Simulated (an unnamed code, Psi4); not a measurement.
# The cost of calculations on C2H3Si

C2H3Si has 6 atoms, and is taken here with a charge of −1 and with spin multiplicity 1. A run at the CCSD(T)/aug-cc-pVDZ level (100 basis functions) finished in 7.8 s in the unnamed code, on 1 thread of an AMD EPYC 9R45 (Zen 5).

Neighbour distances: Si–C 1.80 Å, C–C 1.21 Å, Si–H 1.48 Å, C–H 1.07 Å. Single points, run with the unnamed code. Settings: aug-cc-pVDZ (100 functions). Each one ran with 1 thread of an AMD EPYC 9R45 (Zen 5).

| Method | Energy (hartree) | Correlation energy (hartree) | HOMO–LUMO gap (eV) | Wall time | Notes |
| --- | --- | --- | --- | --- | --- |
| PBE | −367.17800 | – | 1.29 | 2.2 s |  |
| SVWN5 | −365.53952 | – | 1.46 | 1.6 s |  |
| r²SCAN | −367.35528 | – | 1.77 | 3.9 s |  |
| HF | −366.31866 | – | 4.33 | 1.2 s |  |
| B3LYP | −367.45890 | – | 1.97 | 2.9 s |  |
| PBE0 | −367.21014 | – | 2.26 | 2.4 s |  |
| ωB97X | −367.39804 | – | 4.93 | 8.1 s |  |
| MP2 | −366.69754 | −0.37888 | – | 1.4 s | 7 frozen orbitals |
| CCSD(T) | −366.74754 | −0.42888 | – | 7.8 s | 7 frozen orbitals |

At the same numerical settings on the same kind of machine, r²SCAN took about 1.8 times as long as PBE, PBE0 about 1.1 times and MP2 about 0.62 times. A ratio under one can come from fewer iterations or a quieter host. No ratio to PBE is drawn for CCSD(T), since the runs differ in settings. The highest filled level lies above zero in at least one run, where the extra charge is then held only by the finite basis. MP2 gives 88 % of the correlation energy of CCSD(T).

The geometry is the same as above. Single points, computed with Psi4 1.11. Settings: aug-cc-pVDZ (100 functions).

| Method | Energy (hartree) | HOMO–LUMO gap (eV) | Notes |
| --- | --- | --- | --- |
| PBE | −367.17800 | 1.29 |  |
| TPSS | −367.47596 | 1.33 |  |
| ωB97M-V | −367.37398 | 4.18 |  |
| B2PLYP | −367.22266 | – | 7 frozen orbitals; density fitting for correlation |

The highest filled level lies above zero in at least one run, where the extra charge is then held only by the finite basis.

The CCSD(T) run was launched with `dft run input.yaml --threads 1 --pin off --max-ram 2610MiB --events-out events.jsonl --progress --plain --runs-dir runs`.

Times are wall-clock times, each measured once on a host shared with other jobs, which makes it rough. The times of the unnamed code are those of a development build of December 2026. Unless noted, its times include a search for a lower state from other starts. The results hold for the settings shown, and need not be converged.
